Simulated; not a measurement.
# Li3H3O3: results and run times by method

Li3H3O3 has 9 atoms, and is taken here with a charge of +1 and with spin multiplicity 2. A run at the PBE0-D4/def2-TZVP level (153 basis functions) finished in 2.4 s, on 4 threads of an Arm Neoverse V1, building on an earlier run. Every run below took under ten seconds.

Neighbour distances: Li–O 1.76 Å, Li–Li 2.78 Å, O–H 0.96 Å. Single points, run with an electronic-structure code. Settings: def2-TZVP (153 functions); unrestricted; no search from other starts; started from an earlier run. Each run used 4 threads of an Arm Neoverse V1.
- PBE-D4: 1.9 s; energy −249.79171 hartree
- r²SCAN-D4: 4.8 s; energy −249.96506 hartree
- PBE0-D4: 2.4 s; energy −249.77506 hartree

No ratio to PBE-D4 is drawn for r²SCAN-D4 or PBE0-D4, because of a start from an earlier run.

The PBE0-D4 run was launched with `dft run in.yaml --threads 4 --pin off --events-out ev --progress --plain --max-ram 3916MiB`.

Times are wall-clock times, each measured once on a host shared with other jobs, which makes it rough. The program was a development build of December 2026, and later builds may differ in speed. The results hold for the settings shown, and need not be converged.
